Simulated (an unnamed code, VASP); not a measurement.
# The cost of calculations on CaC2

The system is a crystal of composition CaC2. A relaxation of cell and atoms at the r²SCAN+rVV10 level (3 atoms, 8×8×8 k mesh) finished in 6.6 min in VASP, with 1 MPI rank on an AMD EPYC (Zen 5).

Starting cell: 3 atoms, space group Fm-3m, edges of 3.933 Å, angles of 60°, 14.34 Å³ per atom. Relaxation of cell and atoms, run with VASP 6.6.1. Settings: plane waves to 660 eV with PAW (C, Ca_sv); an 8×8×8 k mesh; no spin polarisation. r²SCAN+rVV10 took 6.6 min with 1 MPI rank on an AMD EPYC (Zen 5). Result: relaxed volume 14.99 Å³/atom, no gap.

The time of r²SCAN+rVV10 includes a first relaxation with PBE, which took 39 s.

Starting cell: 6 atoms, space group P1, edges of 3.869, 3.898 and 7.832 Å, angles of 60.2°, 60.6° and 60.7°, 14.07 Å³ per atom. Relaxation of cell and atoms, run with the unnamed code. Further output: fields on a grid. Settings: plane waves to 420 eV with PAW; a 6×6×6 k mesh; no spin polarisation; PBEsol. Result: relaxed volume 15.64 Å³/atom, gap 2.05 eV.

Each step of the r²SCAN+rVV10 run was launched with `mpirun -np 1 vasp_std > vasp.out`.

Each time is the wall time of a single run on a host shared with other jobs, which makes it rough. The unnamed code was a development build of December 2026. Gaps are read on the k mesh, which can miss the band edges. Results belong to these settings; their convergence is not shown here.
